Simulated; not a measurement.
# How long does r²SCAN take for CH3OSn?

CH3OSn (SMILES [CH2]1[O][SnH]1) has 6 atoms, and is taken here as neutral and with spin multiplicity 2. A run at the r²SCAN-D4/def2-SVP level (69 basis functions) took 3.3 s, on 1 thread of an Arm Neoverse V1.

Neighbour distances include: Sn–O 2.23 Å, Sn–C 2.52 Å, C–O 1.29 Å, Sn–H 1.84 Å. Single points, computed with an electronic-structure code. Settings: unrestricted. Hardware for each run: 1 thread of an Arm Neoverse V1.

| Method | Basis | Energy (hartree) | Wall time | Notes |
| --- | --- | --- | --- | --- |
| r²SCAN-D4 | def2-SVP (69 functions) | −329.29588 | 3.3 s | no search from other starts; core potential |
| HF | STO-3G (40 functions) | −6076.17513 | 2.4 s |  |

No cost ratio is given, since the runs differ in settings.

The r²SCAN-D4/def2-SVP run was launched with `dft run input.yaml --threads 1 --pin off --max-ram 2610MiB --events-out events.jsonl --progress --plain --runs-dir runs`.

Each time is the wall time of a single run on a host shared with other jobs, which makes it rough. The program was a development build of December 2026, and later builds may differ in speed. Unless noted, its times include a search for a lower state from other starts. Results belong to these settings; their convergence is not shown here.
